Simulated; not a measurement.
The cost of calculations on C2H5AlFN

C2H5AlFN (SMILES C[C]1(F)[NH][AlH]1) has 10 atoms, and is taken here as neutral and with spin multiplicity 1. A run at the CCSD(T)/def2-TZVPP level (236 basis functions) finished in 93 s, on 4 threads of an Arm Neoverse V2. Every run below took under five minutes.

Neighbour distances include: Al–N 1.74 Å, Al–C 1.93 Å, C–F 1.41 Å, C–N 1.45 Å. Single points, computed with an electronic-structure code. Hardware for each run: 4 threads of an Arm Neoverse V2.

Method     Basis                       Energy (hartree)  Correlation energy (hartree)  HOMO–LUMO gap (eV)  Dipole (D)  Wall time  Notes
PBE-D4     def2-TZVPP (236 functions)  −475.92105        –                             3.68                2.09        1.9 s      also forces
r²SCAN-D4  def2-TZVPP (236 functions)  −476.17069        –                             4.18                2.22        3.8 s      also forces
B3LYP-D4   def2-TZVPP (236 functions)  −476.35186        –                             5.21                2.37        3.4 s      also forces
PBE0-D4    def2-TZVPP (236 functions)  −475.95043        –                             5.60                –           2.2 s
ωB97X-V    def2-TZVPP (236 functions)  −476.19975        –                             9.76                –           6.0 s
B2PLYP     def2-TZVPP (236 functions)  −476.02856        –                             –                   –           3.9 s      9 frozen orbitals
MP2        def2-QZVPP (448 functions)  −475.46651        −0.94039                      –                   –           15 s       9 frozen orbitals
CCSD(T)    def2-TZVPP (236 functions)  −475.44626        −0.93796                      –                   –           93 s       9 frozen orbitals

On like hardware and at like settings, r²SCAN-D4/def2-TZVPP took about 2.0 times as long as PBE-D4/def2-TZVPP, and B3LYP-D4/def2-TZVPP about 1.8 times. No ratio to PBE-D4/def2-TZVPP is drawn for the other higher levels, since the runs differ in settings.

The CCSD(T)/def2-TZVPP run was launched with:
    dft run in.yaml --threads 4 --pin off --events-out ev --progress --plain --max-ram 10444MiB

Each time is the wall time of a single run on a shared host, where other jobs can slow it. The program was a development build of December 2026, and later builds may differ in speed. Unless noted, its times include a search for a lower state from other starts. Results belong to these settings; their convergence is not shown here.
